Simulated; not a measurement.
# Timings for Rb3NbO4: PBEsol and r²SCAN

The system is a crystal of composition Rb3NbO4. A relaxation of cell and atoms at the r²SCAN+rVV10 level (8 atoms, 8×8×8 k mesh) needed 3.2 min, on 4 threads of an Arm Neoverse V1.

Starting cell: 8 atoms, space group R-3m, edges of 14.460 Å, angles of 13.5°, 18.04 Å³ per atom. Relaxation of cell and atoms, computed with an electronic-structure code. Further output: fields on a grid. Settings: plane waves to 500 eV with PAW; an 8×8×8 k mesh; no spin polarisation. r²SCAN+rVV10 took 3.2 min on 4 threads of an Arm Neoverse V1. Result: relaxed volume 18.11 Å³/atom, no gap.

Starting cell: 8 atoms, space group R-3m, edges of 13.835 Å, angles of 17.4°, 25.79 Å³ per atom. Relaxation of cell and atoms, run with an electronic-structure code. Settings: plane waves to 420 eV with PAW; a 6×6×6 k mesh; no spin polarisation. PBEsol took 80 s on 4 threads of an Arm Neoverse V1. Result: relaxed volume 18.04 Å³/atom, no gap.

The r²SCAN+rVV10 run was launched with `dft run input.yaml --threads 4 --pin off --max-ram 4608MiB --backend cpu --events-out ev --progress --plain --runs-dir out`.

Each time is the wall time of a single run on a host shared with other jobs, which makes it rough. The program was a development build of December 2026, and later builds may differ in speed. The results hold for the settings shown, and need not be converged.
